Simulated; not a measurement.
The cost of calculations on CuSi

The system is a crystal of composition CuSi. A relaxation of cell and atoms at the r²SCAN level (8 atoms, 4×4×4 k mesh) took 37 s, on 2 threads of an Intel Xeon Platinum 8488C (Sapphire Rapids). Every run below took under five minutes.

Starting cell: 8 atoms, space group P2_13, edges of 4.565 Å, angles of 90°, 11.89 Å³ per atom. Relaxation of cell and atoms, run with an electronic-structure code. Settings: plane waves to 500 eV with PAW; a 4×4×4 k mesh; no spin polarisation. r²SCAN took 37 s on 2 threads of an Intel Xeon Platinum 8488C (Sapphire Rapids). Result: relaxed volume 13.03 Å³/atom, no gap.

Starting cell: 8 atoms, space group P2_13, edges of 4.699 Å, angles of 90°, 12.97 Å³ per atom. Relaxation of cell and atoms, computed with an electronic-structure code. Settings: plane waves to 420 eV with PAW; an 8×8×8 k mesh; no spin polarisation. PBEsol took 69 s on 2 threads of an Arm Neoverse V1. Result: relaxed volume 12.95 Å³/atom, no gap.

The r²SCAN run was launched with:
    dft run input.yaml --threads 2 --pin off --max-ram 5120MiB --backend cpu --events-out ev --progress --plain --runs-dir out

Each time is the wall time of a single run on a host shared with other jobs, which makes it rough. The program was a development build of December 2026, and later builds may differ in speed. Results belong to these settings; their convergence is not shown here.
